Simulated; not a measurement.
# What PBE and CCSD(T) cost for CH4NaS

CH4NaS has 7 atoms, and is taken here with a charge of +1 and with spin multiplicity 1. A run at the CCSD(T)/def2-TZVPP level (161 basis functions) finished in 29 s, on 2 threads of an Arm Neoverse V1. Every run below took under a minute.

Neighbour distances: C–S 1.62 Å, S–H 1.35 to 1.60 Å, Na–H 2.32 Å, C–H 1.08 Å. Single points, run with an electronic-structure code. Settings: def2-TZVPP (161 functions). Each run used 2 threads of an Arm Neoverse V1.
- PBE-D4: 1.8 s; energy −600.38966 hartree
- r²SCAN-D4: 3.7 s; energy −600.64655 hartree
- B3LYP-D4: 2.8 s; energy −600.76863 hartree
- PBE0-D4: 2.4 s; energy −600.43672 hartree, HOMO–LUMO gap 3.84 eV
- ωB97M-V: 8.5 s; energy −600.64972 hartree
- CCSD(T) (7 frozen orbitals): 29 s; energy −599.90881 hartree, correlation energy −0.59951 hartree

At the same numerical settings on the same kind of machine, r²SCAN-D4 took about 2.1 times as long as PBE-D4, ωB97M-V about 4.9 times and CCSD(T) about 16 times.

The CCSD(T) run was launched with `dft run in.yaml --threads 2 --pin off --events-out ev --progress --plain --max-ram 4352MiB`.

Each time is the wall time of a single run on a shared host, where other jobs can slow it. The times of the program are those of a development build of December 2026. Unless noted, its times include a search for a lower state from other starts. Results belong to these settings; their convergence is not shown here.
